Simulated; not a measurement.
# What HF and r²SCAN cost for C5H13BO

C5H13BO (SMILES BOCCCCC) has 20 atoms, and is taken here as neutral and with spin multiplicity 1. A run at the r²SCAN-D4/def2-SVP level (163 basis functions) took 2.4 s, on 4 threads of an Arm Neoverse V1. Every run below took under ten seconds.

Neighbour distances include: C–O 1.41 Å, B–O 1.32 Å, C–C 1.52 to 1.53 Å, C–H 1.09 to 1.10 Å. Single points, computed with an electronic-structure code. Each run used 4 threads of an Arm Neoverse V1.
- r²SCAN-D4 (def2-SVP, 163 functions; no search from other starts): 2.4 s; energy −298.05338 hartree
- HF (STO-3G, 48 functions): 0.22 s; energy −292.88684 hartree

No cost ratio is given, since the runs differ in settings.

The r²SCAN-D4/def2-SVP run was launched with `dft run input.yaml --threads 4 --pin off --max-ram 7830MiB --events-out events.jsonl --progress --plain --runs-dir runs`.

Each time is the wall time of a single run on a shared host, where other jobs can slow it. The program was a development build of December 2026, and later builds may differ in speed. Unless noted, its times include a search for a lower state from other starts. The results hold for the settings shown, and need not be converged.
